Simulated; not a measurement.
# The cost of calculations on Mg7O8

The system is a slab of composition Mg7O8. A run at the r²SCAN level (15 atoms, 9×9×1 k mesh) finished in 35 s, on 1 thread of an Intel Xeon Gold 6455B (Sapphire Rapids). Every run below took under a minute.

Cell: 15 atoms, edges of 2.973, 2.973 and 31.991 Å, angles of 90°, 90° and 120°. Single point with forces and stress, computed with an electronic-structure code. Settings: plane waves to 500 eV with PAW; a 9×9×1 k mesh; no spin polarisation. r²SCAN took 35 s on 1 thread of an Intel Xeon Gold 6455B (Sapphire Rapids). Result: no gap, largest force 1.016 eV/Å.

The forces show that the atoms are well away from equilibrium.

Another structure of this composition: 15 atoms, edges of 3.008, 3.008 and 32.192 Å, angles of 90°, 90° and 120°. Single point with forces, stress and fields on a grid, computed with an electronic-structure code. Settings: plane waves to 420 eV with PAW; a 9×9×1 k mesh; no spin polarisation. PBE took 44 s on 1 thread of an Arm Neoverse V2. Result: no gap, largest force 1.086 eV/Å.

The forces show that the atoms are well away from equilibrium.

The r²SCAN run was launched with `dft run input.yaml --threads 1 --pin off --max-ram 2560MiB --backend cpu --events-out ev --progress --plain --runs-dir out`.

Each time is the wall time of a single run on a shared host, where other jobs can slow it. The program was a development build of December 2026, and later builds may differ in speed. The results hold for the settings shown, and need not be converged.
